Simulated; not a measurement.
How long does HSE06 take for In3Bi2As?

The system is a crystal of composition In3Bi2As. A run at the HSE06 level (6 atoms, 6×6×2 k mesh) took 2.3 min, on 4 threads of an Arm Neoverse V1. Every run below took under five minutes.

Cell: 6 atoms, space group P3m1, edges of 4.626, 4.626 and 11.351 Å, angles of 90°, 90° and 120°, 35.06 Å³ per atom. Single points with forces and stress, run with an electronic-structure code. Settings: a 6×6×2 k mesh; no spin polarisation.

Method  Basis        Gap (eV)  Pressure (GPa)  Largest force (eV/Å)  Wall time  Hardware                    Notes
PBE     PAW, 420 eV  none      1.6             0.069                 4.0 s      4 threads, Arm Neoverse V1
r²SCAN  PAW, 500 eV  none      0.0             0.004                 21 s       2 threads, Arm Neoverse V1  also bands on a path
HSE06   PAW, 420 eV  none      −0.2            0.030                 2.3 min    4 threads, Arm Neoverse V1  also fields on a grid

No ratio to PBE is drawn for r²SCAN or HSE06, since the runs differ in hardware or settings.

The HSE06 run was launched with:
    dft run input.yaml --threads 4 --pin off --max-ram 4608MiB --backend cpu --events-out ev --progress --plain --runs-dir out

Each time is the wall time of a single run on a shared host, where other jobs can slow it. The program was a development build of December 2026, and later builds may differ in speed. Results belong to these settings; their convergence is not shown here.
